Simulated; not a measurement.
# Timings for CH3BN: PBE and PBE0

CH3BN has 6 atoms, and is taken here as neutral and with spin multiplicity 2. A geometry optimisation at the PBE0-D4/def2-SVP level (57 basis functions) needed 61 s, on 1 thread of an Intel Xeon at 2.7 GHz. Every run below took under five minutes.

Neighbour distances at the start: B–N 1.24 Å, B–C 1.55 Å, C–H 1.09 Å, B–H 1.17 Å. Geometry optimisation, computed with an electronic-structure code. Settings: def2-SVP (57 functions); unrestricted. PBE0-D4 took 61 s on 1 thread of an Intel Xeon at 2.7 GHz. Result: energy −119.18955 hartree, dipole 3.72 D.

Neighbour distances at the start: B–N 1.31 Å, B–C 1.52 Å, C–H 1.09 to 1.10 Å, B–H 1.15 Å. Geometry optimisation, computed with an electronic-structure code. Settings: def2-SVP (57 functions); unrestricted. PBE-D4 took 28 s on 2 threads of an Arm Neoverse N1. Result: energy −119.22292 hartree, dipole 0.04 D.

The PBE0-D4 run was launched with `dft run input.yaml --threads 1 --pin off --max-ram 2048MiB --backend cpu --events-out ev --progress --plain --runs-dir out`.

Times are wall-clock times, each measured once on a host shared with other jobs, which makes it rough. The program was a development build of December 2026, and later builds may differ in speed. Unless noted, its times include a search for a lower state from other starts. The results hold for the settings shown, and need not be converged.
